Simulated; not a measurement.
# Ge2H4O2 at 3 levels of theory: results, times and hardware

Ge2H4O2 has 8 atoms, and is taken here as neutral and with spin multiplicity 3, which need not be its ground state. A run at the PBE0-D4/def2-TZVP level (182 basis functions) needed 12 s, on 4 threads of an Intel Xeon 6975P-C (Granite Rapids). Every run below took under a minute.

Neighbour distances: Ge–Ge 2.62 Å, Ge–O 1.83 Å, Ge–H 1.55 Å. Single points, run with an electronic-structure code. Settings: def2-TZVP (182 functions); unrestricted; no search from other starts. Each one ran with 4 threads of an Intel Xeon 6975P-C (Granite Rapids).

| Method | Energy (hartree) | Wall time | Notes |
| --- | --- | --- | --- |
| PBE-D4 | −4306.01938 | 1.6 s | started from an earlier run |
| r²SCAN-D4 | −4306.70764 | 3.6 s | started from an earlier run |
| PBE0-D4 | −4306.09601 | 12 s |  |

No ratio to PBE-D4 is drawn for r²SCAN-D4 or PBE0-D4, because of different settings or a start from an earlier run.

The PBE0-D4 run was launched with `dft run in.yaml --threads 4 --pin off --events-out ev --progress --plain --max-ram 3916MiB`.

Times are wall-clock times, each measured once on a host shared with other jobs, which makes it rough. The times of the program are those of a development build of December 2026. Results belong to these settings; their convergence is not shown here.
